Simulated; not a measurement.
# The cost of calculations on Ga47SiO72

The system is a supercell of composition Ga47SiO72 with a charge of +1 per cell. A run at the HSE06 level (120 atoms, 1×1×1 shifted k mesh) finished in 53 s, on one NVIDIA GB200 GPU and 8 threads of an Arm Neoverse V2.

Cell: 120 atoms, edges of 12.277, 9.142 and 11.621 Å, angles of 90°, 103.7° and 90°, 10.56 Å³ per atom. Single points with forces, populations and analysis of states, computed with an electronic-structure code. Settings: a 1×1×1 shifted k mesh; no spin polarisation; symmetry off. Each one ran with one NVIDIA GB200 GPU and 8 threads of an Arm Neoverse V2.

| Method | Basis | Gap (eV) | Largest force (eV/Å) | Wall time |
| --- | --- | --- | --- | --- |
| r²SCAN | PAW, 500 eV | 3.84 | 0.130 | 5.4 s |
| HSE06 | PAW, 420 eV | 5.00 | 0.189 | 53 s |

No cost ratio is given, since the runs differ in settings.

Starting cell: 120 atoms, edges of 12.277, 9.142 and 11.621 Å, angles of 90°, 103.7° and 90°, 10.56 Å³ per atom. Its atoms' positions may differ from those above. Relaxation of the atoms, run with an electronic-structure code. Further output: populations and analysis of states. Settings: plane waves to 420 eV with PAW; a 1×1×1 shifted k mesh; no spin polarisation; symmetry off. HSE06 took 2.4 min on one NVIDIA GB300 GPU and 8 threads of an Arm Neoverse V2. Result: gap 5.06 eV.

The HSE06 (single point) run was launched with `dft run in.yaml --threads 8 --pin off --max-ram 118750MiB --runs-dir r --events-out ev --progress --plain --backend cuda --devices 0, --max-vram 170GiB`.

Each time is the wall time of a single run on a shared host, where other jobs can slow it. Other jobs may have used the GPU too. The times of the program are those of a development build of December 2026. Gaps lie between the cell's highest filled and lowest empty level on the k mesh. Results belong to these settings; their convergence is not shown here.
